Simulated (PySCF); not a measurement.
CH7B2FN2: results and run times by method

CH7B2FN2 (SMILES BN(C)B(N)F) has 13 atoms, and is taken here as neutral and with spin multiplicity 1. An NMR calculation at the B3LYP/pcSseg-1 level (137 basis functions) finished in 8.4 s in PySCF, on 1 thread of an Intel Xeon 6975P-C (Granite Rapids). Every run below took under a minute.

Neighbour distances include: B–F 1.34 Å, C–N 1.46 Å, B–N 1.40 to 1.46 Å, N–H 1.01 Å. NMR calculations, run with PySCF 2.14.0 (with in-house routines). Settings: pcSseg-1 (137 functions); density fitting. Each one ran with 1 thread of an Intel Xeon 6975P-C (Granite Rapids).

Method  Mean C shielding (ppm)  Mean H shielding (ppm)  HOMO–LUMO gap (eV)  Wall time
OPBE    144.2                   27.63                   5.15                11 s
PBE     137.8                   27.61                   5.01                11 s
B3LYP   137.7                   27.88                   6.83                8.4 s
PBE0    143.4                   27.71                   7.30                7.7 s
WP04    130.5                   28.29                   6.58                7.5 s

With matching settings and hardware, PBE0 took about 0.68 times as long as PBE. A ratio under one can come from fewer iterations or a quieter host.

Each time is the wall time of a single run on a host shared with other jobs, which makes it rough. The results hold for the settings shown, and need not be converged.
